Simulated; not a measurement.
# C3H5S at 2 levels of theory: results, times and hardware

C3H5S (SMILES [CH2+]C(C)=S) has 9 atoms, and is taken here with a charge of +1 and with spin multiplicity 1. A geometry optimisation at the PBE0-D4/def2-TZVP level (160 basis functions) took 73 s, on 2 threads of an Arm Neoverse V1. Every run below took under five minutes.

Neighbour distances at the start: C–S 1.70 Å, C–C 1.37 to 1.48 Å, C–H 1.08 to 1.09 Å. Geometry optimisations, run with an electronic-structure code.
- CAM-B3LYP-D4 (6-31G, 50 functions): 87 s on 1 thread of an Arm Neoverse N1; energy −515.02578 hartree
- PBE0-D4 (def2-TZVP, 160 functions): 73 s on 2 threads of an Arm Neoverse V1; energy −514.96442 hartree

No ratio is drawn from the two times, since the runs differ in hardware and settings.

The PBE0-D4/def2-TZVP run was launched with `dft run in.yaml --threads 2 --pin off --events-out ev --progress --plain --max-ram 4352MiB`.

Each time is the wall time of a single run on a host shared with other jobs, which makes it rough. The times of the program are those of a development build of December 2026. Unless noted, its times include a search for a lower state from other starts. The results hold for the settings shown, and need not be converged.
